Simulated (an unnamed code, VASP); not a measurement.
# What PBE and HSE06 cost for Ga4Bi3N

The system is a crystal of composition Ga4Bi3N. A run at the HSE06 level (8 atoms, 4×4×4 k mesh) took 1.8 min in the unnamed code, on one NVIDIA H100 GPU and 2 threads of an AMD EPYC 7R13 (Zen 3).

Cell: 8 atoms, space group P-43m, edges of 5.905 Å, angles of 90°, 25.73 Å³ per atom. Single points with forces, stress and bands on a path, run with the unnamed code. Settings: a 4×4×4 k mesh; no spin polarisation.

| Method | Basis | Gap (eV) | Pressure (GPa) | Largest force (eV/Å) | Wall time | Hardware | Notes |
| --- | --- | --- | --- | --- | --- | --- | --- |
| PBE | PAW, 420 eV | none | 2.2 | 0.018 | 20 s | 2 threads, AMD EPYC 7R13 (Zen 3) |  |
| r²SCAN | PAW, 500 eV | none | 0.0 | 0.000 | 12 s | 2 threads, AMD EPYC 7R13 (Zen 3) |  |
| HSE06 | PAW, 420 eV | none | −0.1 | 0.031 | 1.8 min | 1 × NVIDIA H100 + 2 threads, AMD EPYC 7R13 (Zen 3) | also fields on a grid |

No ratio to PBE is drawn for r²SCAN or HSE06, since the runs differ in hardware or settings.

Starting cell: 8 atoms, space group P-43m, edges of 5.987 Å, angles of 90°, 26.83 Å³ per atom. Relaxation of cell and atoms, computed with VASP 6.6.1. Settings: plane waves to 660 eV with PAW (Bi_d, Ga_d, N); a 4×4×4 k mesh; no spin polarisation. r²SCAN result: relaxed volume 25.76 Å³/atom, no gap.

Each step of the r²SCAN (VASP) run was launched with `mpirun -np 1 vasp_std > vasp.out`.

Times are wall-clock times, each measured once on a host shared with other jobs, which makes it rough. Other jobs may have used the GPU too. The times of the unnamed code are those of a development build of December 2026. Results belong to these settings; their convergence is not shown here.
